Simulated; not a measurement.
# Ca3Cd13F32: results and run times by method

The system is a periodic cell of composition Ca3Cd13F32. A run at the HSE06 level (96 atoms, 1×1×1 k mesh) needed 33 s, on one NVIDIA GB200 GPU and 8 threads of an Arm Neoverse V2. Every run below took under a minute.

Cell: 96 atoms, space group C2/m, edges of 10.784 Å, angles of 90°, 13.06 Å³ per atom. Single point with forces, populations and analysis of states, computed with an electronic-structure code. Settings: plane waves to 420 eV with PAW; a 1×1×1 k mesh; no spin polarisation. HSE06 took 33 s on one NVIDIA GB200 GPU and 8 threads of an Arm Neoverse V2. Result: gap 5.63 eV, largest force 0.032 eV/Å.

Starting cell: 96 atoms, space group P1, edges of 10.782 Å, angles of 90°, 13.06 Å³ per atom. Relaxation of the atoms and part of the cell, run with an electronic-structure code. Further output: populations. Settings: plane waves to 420 eV with PAW; a 1×1×1 shifted k mesh; no spin polarisation; symmetry off. PBEsol took 4.9 s on one NVIDIA GB200 GPU and 8 threads of an Arm Neoverse V2. Result: relaxed volume 13.06 Å³/atom, gap 3.97 eV.

The HSE06 run was launched with `dft run in.yaml --threads 8 --pin off --max-ram 118750MiB --runs-dir r --events-out ev --progress --plain --backend cuda --devices 0, --max-vram 170GiB`.

Times are wall-clock times, each measured once on a host shared with other jobs, which makes it rough. Other jobs may have used the GPU too. The times of the program are those of a development build of December 2026. Gaps are read on the k mesh, which can miss the band edges. Results belong to these settings; their convergence is not shown here.
